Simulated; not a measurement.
# How long does CCSD(T) take for Ag2Cl?

Ag2Cl has 3 atoms, and is taken here as neutral and with spin multiplicity 2. A run at the CCSD(T)/def2-TZVP level (117 basis functions) needed 36 s, on 4 threads of an Arm Neoverse V1, building on an earlier run. Every run below took under a minute.

Neighbour distances: Ag–Cl 2.42 Å. Single points, computed with an electronic-structure code. Settings: def2-TZVP (117 functions); unrestricted; no search from other starts; core potential; started from an earlier run. Each one ran with 4 threads of an Arm Neoverse V1.
- PBE-D4 (also forces): 1.7 s; energy −754.06834 hartree, dipole 0.06 D
- r²SCAN-D4: 4.3 s; energy −754.29232 hartree
- PBE0-D4: 1.8 s; energy −754.06346 hartree
- r²SCAN0-D4: 4.6 s; energy −754.20717 hartree
- PBE-QIDH (5 frozen orbitals): 3.1 s; energy −753.71644 hartree
- CCSD(T) (5 frozen orbitals): 36 s; energy −752.89828 hartree, correlation energy −1.11854 hartree

No ratio to PBE-D4 is drawn for the higher levels, since the runs differ in settings.

The CCSD(T) run was launched with `dft run in.yaml --threads 4 --pin off --events-out ev --progress --plain --max-ram 3916MiB`.

Times are wall-clock times, each measured once on a shared host, where other jobs can slow it. The program was a development build of December 2026, and later builds may differ in speed. The results hold for the settings shown, and need not be converged.
